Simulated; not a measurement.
# What PBEsol and HSE06 cost for Mg64Si31Se

The system is a supercell of composition Mg64Si31Se with a charge of +1 per cell. A run at the HSE06 level (96 atoms, 1×1×1 shifted k mesh) finished in 77 s, on one NVIDIA GB200 GPU and 8 threads of an Arm Neoverse V2. Every run below took under five minutes.

Cell: 96 atoms, edges of 12.649 Å, angles of 90°, 21.08 Å³ per atom. Single point with forces, populations and analysis of states, run with an electronic-structure code. Settings: plane waves to 420 eV with PAW; a 1×1×1 shifted k mesh; spin-polarised; symmetry off. HSE06 took 77 s on one NVIDIA GB200 GPU and 8 threads of an Arm Neoverse V2. Result: largest force 0.052 eV/Å.

At one k point in this cell, the results of HSE06 may be off.

Starting cell: 96 atoms, edges of 12.649 Å, angles of 90°, 21.08 Å³ per atom. Its atoms' positions may differ from those above. Relaxation of the atoms, run with an electronic-structure code. Further output: populations. Settings: plane waves to 420 eV with PAW; a 1×1×1 shifted k mesh; spin-polarised; symmetry off. PBEsol took 7.6 s on one NVIDIA GB200 GPU and 8 threads of an Arm Neoverse V2. Result: gap 0.08 eV, net moment 0.97 μB.

The HSE06 run was launched with `dft run in.yaml --threads 8 --pin off --max-ram 118750MiB --runs-dir r --events-out ev --progress --plain --backend cuda --devices 0, --max-vram 170GiB`.

Times are wall-clock times, each measured once on a host shared with other jobs, which makes it rough. Other jobs may have used the GPU too. The program was a development build of December 2026, and later builds may differ in speed. With spin, its times can include a search for a lower state. Gaps lie between the cell's highest filled and lowest empty level on the k mesh. Results belong to these settings; their convergence is not shown here.
